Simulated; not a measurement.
# Timings for CH6SiZn: LDA, CCSD(T) and more

CH6SiZn (SMILES [SiH3][CH2][ZnH]) has 9 atoms, and is taken here as neutral and with spin multiplicity 1. A run at the CCSD(T)/def2-TZVPP level (221 basis functions) needed 35 s, on 4 threads of an Intel Xeon Platinum 8488C (Sapphire Rapids). Every run below took under a minute.

Neighbour distances include: Zn–C 1.95 Å, Si–C 1.86 Å, Zn–H 1.54 Å, Si–H 1.49 Å. Single points, computed with an electronic-structure code. Each one ran with 4 threads of an Intel Xeon Platinum 8488C (Sapphire Rapids).

| Method | Basis | Energy (hartree) | Correlation energy (hartree) | HOMO–LUMO gap (eV) | Dipole (D) | Wall time | Notes |
| --- | --- | --- | --- | --- | --- | --- | --- |
| LDA | def2-TZVPP (221 functions) | −2106.13562 | – | 5.15 | – | 0.85 s |  |
| revPBE-D4 | def2-TZVPP (221 functions) | −2110.43327 | – | 5.29 | – | 1.1 s |  |
| B97M-V | def2-TZVPP (221 functions) | −2110.18190 | – | 5.59 | – | 4.0 s |  |
| r²SCAN-D4 | def2-TZVPP (221 functions) | −2110.54126 | – | 5.85 | 1.13 | 2.7 s | also forces |
| HSE06-D4 | def2-TZVPP (221 functions) | −2110.17477 | – | 6.33 | – | 2.1 s |  |
| PBE0-D4 | def2-TZVPP (221 functions) | −2110.18662 | – | 7.08 | – | 1.8 s |  |
| ωB97X-V | def2-TZVPP (221 functions) | −2110.38304 | – | 11.09 | – | 4.3 s |  |
| B2PLYP | def2-TZVPP (221 functions) | −2110.16298 | – | – | – | 3.2 s | 15 frozen orbitals |
| MP2 | def2-QZVPP (407 functions) | −2109.03615 | −0.88539 | – | – | 11 s | 15 frozen orbitals |
| RPA@PBE | def2-TZVPP (221 functions) | −2109.27156 | −1.23787 | – | – | 2.7 s | 15 frozen orbitals |
| CCSD(T) | def2-TZVPP (221 functions) | −2108.94513 | −0.84673 | – | – | 35 s | 15 frozen orbitals |

At the same numerical settings on the same kind of machine, B2PLYP/def2-TZVPP took about 2.8 times as long as revPBE-D4/def2-TZVPP, RPA@PBE/def2-TZVPP about 2.4 times and CCSD(T)/def2-TZVPP about 30 times. No ratio to revPBE-D4/def2-TZVPP is drawn for r²SCAN-D4/def2-TZVPP or MP2/def2-QZVPP, since the runs differ in settings.

The CCSD(T)/def2-TZVPP run was launched with `dft run in.yaml --threads 4 --pin off --events-out ev --progress --plain --max-ram 10444MiB`.

Times are wall-clock times, each measured once on a shared host, where other jobs can slow it. The times of the program are those of a development build of December 2026. Unless noted, its times include a search for a lower state from other starts. Results belong to these settings; their convergence is not shown here.
